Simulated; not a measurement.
The cost of calculations on Au4H3

Au4H3 has 7 atoms, and is taken here with a charge of +1 and with spin multiplicity 3, which need not be its ground state. A run at the PBE0-D4/def2-TZVP level (178 basis functions) took 11 s, on 4 threads of an Arm Neoverse V2. Every run below took under a minute.

Neighbour distances: Au–Au 2.66 to 2.70 Å, Au–H 1.62 to 1.81 Å. Single points, computed with an electronic-structure code. Settings: def2-TZVP (178 functions); unrestricted; no search from other starts; core potential. Each one ran with 4 threads of an Arm Neoverse V2.

Method     Energy (hartree)  Wall time  Notes
PBE-D4     −544.62474        7.0 s      started from an earlier run
r²SCAN-D4  −544.68602        13 s       started from an earlier run
PBE0-D4    −544.41999        11 s

No ratio to PBE-D4 is drawn for r²SCAN-D4 or PBE0-D4, because of different settings or a start from an earlier run.

The PBE0-D4 run was launched with:
    dft run in.yaml --threads 4 --pin off --events-out ev --progress --plain --max-ram 3916MiB

Times are wall-clock times, each measured once on a shared host, where other jobs can slow it. The times of the program are those of a development build of December 2026. Results belong to these settings; their convergence is not shown here.
